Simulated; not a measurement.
# CH2BNS: results and run times by method

CH2BNS has 6 atoms, and is taken here with a charge of +1 and with spin multiplicity 2. A run at the CCSD(T)/def2-TZVPP level (163 basis functions) took 93 s, on 2 threads of an Arm Neoverse V1. Every run below took under five minutes.

Neighbour distances include: C–S 1.61 Å, C–N 1.37 Å, B–N 1.38 Å, B–C 1.52 Å. Single points, computed with an electronic-structure code. Settings: unrestricted. Each one ran with 2 threads of an Arm Neoverse V1.

| Method | Basis | Energy (hartree) | Correlation energy (hartree) | Wall time | Notes |
| --- | --- | --- | --- | --- | --- |
| PBE-D4 | def2-TZVPP (163 functions) | −516.49918 | – | 3.6 s |  |
| r²SCAN-D4 | def2-TZVPP (163 functions) | −516.72076 | – | 7.0 s |  |
| B3LYP-D4 | def2-TZVPP (163 functions) | −516.84181 | – | 5.5 s |  |
| PBE0-D4 | def2-TZVPP (163 functions) | −516.53372 | – | 4.7 s |  |
| ωB97M-V | def2-TZVPP (163 functions) | −516.74980 | – | 16 s |  |
| B2PLYP | def2-TZVPP (163 functions) | −516.58751 | – | 9.5 s | 8 frozen orbitals |
| MP2 | def2-QZVPP (301 functions) | −516.07100 | −0.60671 | 34 s | 8 frozen orbitals |
| CCSD(T) | def2-TZVPP (163 functions) | −516.07609 | −0.62800 | 93 s | 8 frozen orbitals |

No ratio to PBE-D4/def2-TZVPP is drawn for the higher levels, because of different settings or searches for a lower state.

The CCSD(T)/def2-TZVPP run was launched with `dft run in.yaml --threads 2 --pin off --events-out ev --progress --plain --max-ram 4352MiB`.

Each time is the wall time of a single run on a shared host, where other jobs can slow it. The times of the program are those of a development build of December 2026. Unless noted, its times include a search for a lower state from other starts. Results belong to these settings; their convergence is not shown here.
